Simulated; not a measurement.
# What HF and r²SCAN cost for SnSbH2F3

SnSbH2F3 (SMILES F.[F][SnH]=[Sb][F]) has 7 atoms, and is taken here as neutral and with spin multiplicity 1. A run at the r²SCAN-D4/def2-SVP level (104 basis functions) finished in 2.0 s, on 2 threads of an Intel Xeon Platinum 8488C (Sapphire Rapids).

Neighbour distances include: Sn–Sb 2.95 Å, Sb–F 2.04 Å, Sn–F 2.18 Å, Sn–H 1.83 Å. No bond of normal length joins HF and SnSbHF2, which come within 1.39 Å. Single points, computed with an electronic-structure code. Each run used 2 threads of an Intel Xeon Platinum 8488C (Sapphire Rapids).
- r²SCAN-D4 (def2-SVP, 104 functions; no search from other starts; core potential): 2.0 s; energy −755.11959 hartree, HOMO–LUMO gap 1.03 eV
- HF (STO-3G, 71 functions): 2.6 s; energy −12509.80434 hartree

No cost ratio is given, since the runs differ in settings.

The r²SCAN-D4/def2-SVP run was launched with `dft run input.yaml --threads 2 --pin off --max-ram 4350MiB --events-out events.jsonl --progress --plain --runs-dir runs`.

Times are wall-clock times, each measured once on a host shared with other jobs, which makes it rough. The program was a development build of December 2026, and later builds may differ in speed. Unless noted, its times include a search for a lower state from other starts. Results belong to these settings; their convergence is not shown here.
